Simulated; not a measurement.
# How long does CCSD(T) take for C3H6ClFO?

C3H6ClFO (SMILES COC(C)(F)Cl) has 12 atoms, and is taken here as neutral and with spin multiplicity 1. A run at the CCSD(T)/def2-TZVPP level (281 basis functions) needed 7.7 min, on 4 threads of an Intel Xeon at 2.5 GHz. Every run below took under ten minutes.

Neighbour distances include: C–Cl 1.78 Å, C–F 1.37 Å, C–O 1.36 to 1.42 Å, C–C 1.51 Å. Single points, run with an electronic-structure code. Hardware for each run: 4 threads of an Intel Xeon at 2.5 GHz.

| Method | Basis | Energy (hartree) | Correlation energy (hartree) | HOMO–LUMO gap (eV) | Dipole (D) | Wall time | Notes |
| --- | --- | --- | --- | --- | --- | --- | --- |
| LDA | def2-TZVPP (281 functions) | −749.57601 | – | 6.49 | – | 3.1 s |  |
| BLYP-D4 | def2-TZVPP (281 functions) | −753.26024 | – | 6.57 | – | 5.5 s |  |
| B97M-V | def2-TZVPP (281 functions) | −753.15329 | – | 7.48 | – | 20 s |  |
| r²SCAN-D4 | def2-TZVPP (281 functions) | −753.15249 | – | 7.24 | 3.05 | 9.0 s | also forces |
| HSE06-D4 | def2-TZVPP (281 functions) | −752.84436 | – | 8.58 | – | 11 s |  |
| PBE0-D4 | def2-TZVPP (281 functions) | −752.86701 | – | 9.38 | – | 17 s |  |
| r²SCAN0-D4 | def2-TZVPP (281 functions) | −753.11287 | – | 9.81 | – | 14 s |  |
| B2PLYP | def2-TZVPP (281 functions) | −752.98572 | – | – | – | 26 s | 10 frozen orbitals |
| MP2 | def2-QZVPP (535 functions) | −752.33583 | −1.28650 | – | – | 79 s | 10 frozen orbitals |
| RPA@PBE | def2-TZVPP (281 functions) | −752.84692 | −1.89474 | – | – | 13 s | 10 frozen orbitals |
| CCSD(T) | def2-TZVPP (281 functions) | −752.30541 | −1.28200 | – | – | 7.7 min | 10 frozen orbitals |

At the same numerical settings on the same kind of machine, B2PLYP/def2-TZVPP took about 8.2 times as long as LDA/def2-TZVPP, RPA@PBE/def2-TZVPP about 4.2 times and CCSD(T)/def2-TZVPP about 150 times. No ratio to LDA/def2-TZVPP is drawn for r²SCAN-D4/def2-TZVPP, PBE0-D4/def2-TZVPP or MP2/def2-QZVPP, because of different settings or possibly different loads on the hosts.

The CCSD(T)/def2-TZVPP run was launched with `dft run in.yaml --threads 4 --pin off --events-out ev --progress --plain --max-ram 10444MiB`.

Each time is the wall time of a single run on a shared host, where other jobs can slow it. The program was a development build of December 2026, and later builds may differ in speed. Unless noted, its times include a search for a lower state from other starts. The results hold for the settings shown, and need not be converged.
